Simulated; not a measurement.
# The cost of calculations on RbMgF3

The system is a crystal of composition RbMgF3. A relaxation of cell and atoms at the r²SCAN+rVV10 level (10 atoms, 6×6×6 k mesh) took 92 s, on 4 threads of an Arm Neoverse V1. Every run below took under five minutes.

Starting cell: 10 atoms, space group R-3, edges of 6.767 Å, angles of 48.5°, 15.92 Å³ per atom. Relaxation of cell and atoms, computed with an electronic-structure code. Settings: plane waves to 500 eV with PAW; a 6×6×6 k mesh; no spin polarisation. r²SCAN+rVV10 took 92 s on 4 threads of an Arm Neoverse V1. Result: relaxed volume 15.62 Å³/atom, gap 7.20 eV.

Starting cell: 10 atoms, space group R-3, edges of 6.088 Å, angles of 53°, 13.35 Å³ per atom. Relaxation of cell and atoms, run with an electronic-structure code. Settings: plane waves to 420 eV with PAW; a 6×6×6 k mesh; no spin polarisation. PBEsol took 63 s on 4 threads of an Arm Neoverse V1. Result: relaxed volume 15.92 Å³/atom, gap 6.41 eV.

The r²SCAN+rVV10 run was launched with `dft run input.yaml --threads 4 --pin off --max-ram 4608MiB --backend cpu --events-out ev --progress --plain --runs-dir out`.

Each time is the wall time of a single run on a shared host, where other jobs can slow it. The program was a development build of December 2026, and later builds may differ in speed. Gaps are read on the k mesh, which can miss the band edges. The results hold for the settings shown, and need not be converged.
